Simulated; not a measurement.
# How long does r²SCAN take for CuZn3S4?

The system is a crystal of composition CuZn3S4. A run at the r²SCAN level (8 atoms, 6×6×6 k mesh) needed 29 s, on 1 thread of an Intel Xeon Platinum 8375C (Ice Lake). Every run below took under five minutes.

Cell: 8 atoms, space group P-43m, edges of 5.489 Å, angles of 90°, 20.67 Å³ per atom. Single points with forces and stress, computed with an electronic-structure code. Settings: a 6×6×6 k mesh; no spin polarisation. Each run used 1 thread of an Intel Xeon Platinum 8375C (Ice Lake).

| Method | Basis | Gap (eV) | Pressure (GPa) | Largest force (eV/Å) | Wall time | Notes |
| --- | --- | --- | --- | --- | --- | --- |
| PBE | PAW, 420 eV | none | 0.0 | 0.000 | 2.1 min | also bands on a path, DOS, Bader charges, populations and fields on a grid |
| r²SCAN | PAW, 500 eV | none | −2.1 | 0.214 | 29 s |  |

No cost ratio is given, since the runs differ in settings.

The r²SCAN run was launched with `dft run input.yaml --threads 1 --pin off --max-ram 2560MiB --backend cpu --events-out ev --progress --plain --runs-dir out`.

Times are wall-clock times, each measured once on a shared host, where other jobs can slow it. The program was a development build of December 2026, and later builds may differ in speed. The results hold for the settings shown, and need not be converged.
